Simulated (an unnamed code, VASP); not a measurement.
# The cost of calculations on KPH3O3F

The system is a periodic cell of composition KPH3O3F. A run at the r²SCAN level (36 atoms, 4×2×3 k mesh) took 3.0 min in the unnamed code, on 1 thread of an Arm Neoverse V2.

Cell: 36 atoms, space group P2_1/c, edges of 6.537, 10.946 and 7.928 Å, angles of 90°, 124.7° and 90°, 12.96 Å³ per atom. Single points with forces, stress, populations and field gradients, computed with the unnamed code. Settings: a 4×2×3 k mesh; no spin polarisation. Hardware for each run: 1 thread of an Arm Neoverse V2.

| Method | Basis | Gap (eV) | Pressure (GPa) | Largest force (eV/Å) | Wall time |
| --- | --- | --- | --- | --- | --- |
| PBE | PAW, 420 eV | 6.64 | 0.7 | 0.189 | 94 s |
| r²SCAN | PAW, 500 eV | 7.23 | −2.6 | 0.640 | 3.0 min |

No cost ratio is given, since the runs differ in settings.

The cell is the same as above. Single point with forces, stress and field gradients, run with VASP 6.6.1. Settings: plane waves to 580 eV with PAW (F, H, K_sv, O, P); a 4×2×3 k mesh; no spin polarisation. r²SCAN result: gap 7.23 eV, pressure −3.0 GPa, largest force 0.745 eV/Å.

The forces show that the atoms are well away from equilibrium.

The r²SCAN (unnamed code) run was launched with `dft run input.yaml --threads 1 --pin off --max-ram 2560MiB --backend cpu --events-out ev --progress --plain --runs-dir out`.

Each time is the wall time of a single run on a shared host, where other jobs can slow it. The times of the unnamed code are those of a development build of December 2026. Gaps are read on the k mesh, which can miss the band edges. The results hold for the settings shown, and need not be converged.
